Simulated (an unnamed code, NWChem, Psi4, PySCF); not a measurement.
PN at 17 levels of theory: results, times and hardware

PN has 2 atoms, and is taken here as neutral and with spin multiplicity 3, which need not be its ground state. A run at the CCSD(T)/def2-QZVPP level (127 basis functions) finished in 24 s in the unnamed code, on 4 threads of an Arm Neoverse V1.

Neighbour distances: P–N 1.48 Å. The geometry need not be a minimum. Single points, run with the unnamed code.

Method         Basis                       Energy (hartree)  Correlation energy (hartree)  Wall time  Hardware                                           Notes
PBE            cc-pVTZ (64 functions)      −395.73493        –                             4.1 s      1 thread, AMD EPYC 7B13 (Zen 3)                    unrestricted
r²SCAN         cc-pVTZ (64 functions)      −395.89944        –                             11 s       1 thread, AMD EPYC 7B13 (Zen 3)                    unrestricted
HF             cc-pVTZ (64 functions)      −395.09095        –                             1.8 s      1 thread, AMD EPYC 7B13 (Zen 3)                    unrestricted
B3LYP          cc-pVTZ (64 functions)      −395.97322        –                             3.0 s      1 thread, AMD EPYC 7B13 (Zen 3)                    unrestricted
PBE0           cc-pVTZ (64 functions)      −395.76117        –                             3.0 s      1 thread, AMD EPYC 7B13 (Zen 3)                    unrestricted
ωB97M-V        cc-pVTZ (64 functions)      −395.91934        –                             11 s       1 thread, AMD EPYC 7B13 (Zen 3)                    unrestricted
B2PLYP         cc-pVTZ (64 functions)      −395.79324        –                             3.1 s      1 thread, AMD EPYC 7B13 (Zen 3)                    6 frozen orbitals; unrestricted
MP2            cc-pVDZ (32 functions)      −395.24790        −0.19581                      0.69 s     1 thread, Arm Neoverse V1                          6 frozen orbitals; unrestricted
RPA@PBE        cc-pVTZ (64 functions)      −395.53990        −0.51142                      8.5 s      1 thread, AMD EPYC 7B13 (Zen 3)                    6 frozen orbitals; unrestricted
MRCISD+Q(2,6)  6-31G* (34 functions)       −395.27261        –                             4.1 s      1 thread, Arm Neoverse V1                          frozen core; restricted open-shell
CCSD(T)        cc-pVTZ (64 functions)      −395.39365        −0.30269                      9.5 s      1 thread, AMD EPYC 7B13 (Zen 3)                    6 frozen orbitals; unrestricted
CCSD(T)        def2-QZVPP (127 functions)  −395.42669        −0.32182                      24 s       4 threads, Arm Neoverse V1                         6 frozen orbitals; unrestricted
CCSDTQ         STO-3G (14 functions)       −390.57747        −0.11768                      25 s       1 thread, AMD EPYC 7B13 (Zen 3)                    6 frozen orbitals; restricted open-shell; no search from other starts
full CI        6-31G (22 functions)        −395.10156        –                             46 s       1 thread, Arm Neoverse V2                          6 frozen orbitals; restricted open-shell
full CI        6-31G (22 functions)        −395.10156        –                             39 s       1 × NVIDIA H100 + 1 thread, AMD EPYC 7R13 (Zen 3)  6 frozen orbitals; restricted open-shell

No ratio to PBE/cc-pVTZ is drawn for the higher levels, because of different hardware or settings or searches for a lower state. ⟨S²⟩ of the unrestricted determinant reaches 2.17, against 2.00 for a pure spin state.

Another geometry was used too. Neighbour distances: P–N 1.49 Å. Single points, run with Psi4 1.11. Settings: aug-cc-pVTZ (96 functions); unrestricted.

Method  Energy (hartree)  Correlation energy (hartree)  Dipole (D)  Hardware                                               Notes
PBE     −395.73981        –                             1.18        1 thread, Intel Xeon 6975P-C (Granite Rapids)          also forces
r²SCAN  −395.90068        –                             1.07        1 thread, Intel Xeon Platinum 8488C (Sapphire Rapids)  also forces
HF      −395.07133        –                             0.42        1 thread, Intel Xeon Platinum 8488C (Sapphire Rapids)
HSE06   −395.78105        –                             1.14        1 thread, Intel Xeon 6975P-C (Granite Rapids)          also forces
B2PLYP  −395.79603        –                             –           1 thread, Intel Xeon Platinum 8375C (Ice Lake)         6 frozen orbitals; density fitting for correlation
MP2     −395.34227        −0.27095                      –           1 thread, Intel Xeon Platinum 8488C (Sapphire Rapids)  6 frozen orbitals
MP3     −395.36157        −0.29024                      –           1 thread, Intel Xeon 6975P-C (Granite Rapids)          6 frozen orbitals
CCSD    −395.37997        −0.30865                      –           1 thread, Intel Xeon Platinum 8488C (Sapphire Rapids)  6 frozen orbitals

⟨S²⟩ of the unrestricted determinant reaches 2.32, against 2.00 for a pure spin state. MP2 gives 88 % of the correlation energy of CCSD. The T1 diagnostic reaches 0.097, so coupled cluster is less dependable here than usual.

The geometry is the same as just above. Single points, computed with PySCF 2.14.0. Settings: unrestricted.

Method   Basis                       Energy (hartree)  Correlation energy (hartree)  Dipole (D)  Hardware                   Notes
PBE      aug-cc-pVTZ (96 functions)  −395.73981        –                             1.18        1 thread, Arm Neoverse V2
r²SCAN   aug-cc-pVTZ (96 functions)  −395.90069        –                             1.07        1 thread, Arm Neoverse V2
B3LYP    aug-cc-pVTZ (96 functions)  −395.97317        –                             1.21        1 thread, Arm Neoverse V2
B2PLYP   aug-cc-pVTZ (96 functions)  −395.79603        –                             –           1 thread, Arm Neoverse V2  6 frozen orbitals
MP2      STO-6G (14 functions)       −393.69489        −0.08492                      –           1 thread, Arm Neoverse V1  6 frozen orbitals
CCSD(T)  aug-cc-pVTZ (96 functions)  −395.39851        −0.32718                      –           1 thread, Arm Neoverse V2  6 frozen orbitals
CCSDT    STO-6G (14 functions)       −393.73221        −0.12224                      –           1 thread, Arm Neoverse V1  6 frozen orbitals

⟨S²⟩ of the unrestricted determinant reaches 2.32, against 2.00 for a pure spin state. The T1 diagnostic reaches 0.073, so coupled cluster is less dependable here than usual.

The geometry is the same as just above. Single points, run with NWChem 7.3.0. Settings: aug-cc-pVTZ (96 functions); unrestricted.

Method  Energy (hartree)  Correlation energy (hartree)  Dipole (D)  Hardware                                             Notes
PBE     −395.73981        –                             1.19        1 thread, Intel Xeon Platinum 8259CL (Cascade Lake)
r²SCAN  −395.90070        –                             1.07        1 thread, Intel Xeon Platinum 8259CL (Cascade Lake)
HF      −395.07133        –                             0.42        1 thread, Intel Xeon 6975P-C (Granite Rapids)
PBE0    −395.75898        –                             –           1 thread, Intel Xeon Platinum 8259CL (Cascade Lake)
B2PLYP  −395.79603        –                             –           1 thread, Intel Xeon Platinum 8375C (Ice Lake)       6 frozen orbitals
MP2     −395.34227        −0.27095                      –           1 thread, Intel Xeon 6975P-C (Granite Rapids)        6 frozen orbitals

⟨S²⟩ of the unrestricted determinant reaches 2.32, against 2.00 for a pure spin state.

The CCSD(T)/def2-QZVPP run was launched with:
    dft run in.yaml --threads 4 --pin off --events-out ev --progress --plain --max-ram 9574MiB

Each time is the wall time of a single run on a host shared with other jobs, which makes it rough. Other jobs may have used the GPU too. The times of the unnamed code are those of a development build of December 2026. Unless noted, its times include a search for a lower state from other starts. The results hold for the settings shown, and need not be converged.
